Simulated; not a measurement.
How long does r²SCAN take for AlBSi2H7?

AlBSi2H7 has 11 atoms, and is taken here with a charge of +1 and with spin multiplicity 1. A run at the r²SCAN-D4/def2-SVP level (103 basis functions) needed 3.6 s, on 1 thread of an Intel Xeon Platinum 8259CL (Cascade Lake). Every run below took under ten seconds.

Neighbour distances: B–Si 1.85 to 1.89 Å, Si–H 1.47 to 1.51 Å, Al–H 1.54 to 1.56 Å, B–H 1.17 Å. No bond of normal length joins AlH3 and BSi2H4, which come within 2.42 Å. Single points, run with an electronic-structure code. Hardware for each run: 1 thread of an Intel Xeon Platinum 8259CL (Cascade Lake).

Method     Basis                     Energy (hartree)  HOMO–LUMO gap (eV)  Wall time  Notes
r²SCAN-D4  def2-SVP (103 functions)  −849.65608        1.96                3.6 s      no search from other starts
HF         STO-3G (39 functions)     −838.29176        –                   0.46 s

No cost ratio is given, since the runs differ in settings.

The r²SCAN-D4/def2-SVP run was launched with:
    dft run input.yaml --threads 1 --pin off --max-ram 2610MiB --events-out events.jsonl --progress --plain --runs-dir runs

Each time is the wall time of a single run on a shared host, where other jobs can slow it. The program was a development build of December 2026, and later builds may differ in speed. Unless noted, its times include a search for a lower state from other starts. The results hold for the settings shown, and need not be converged.
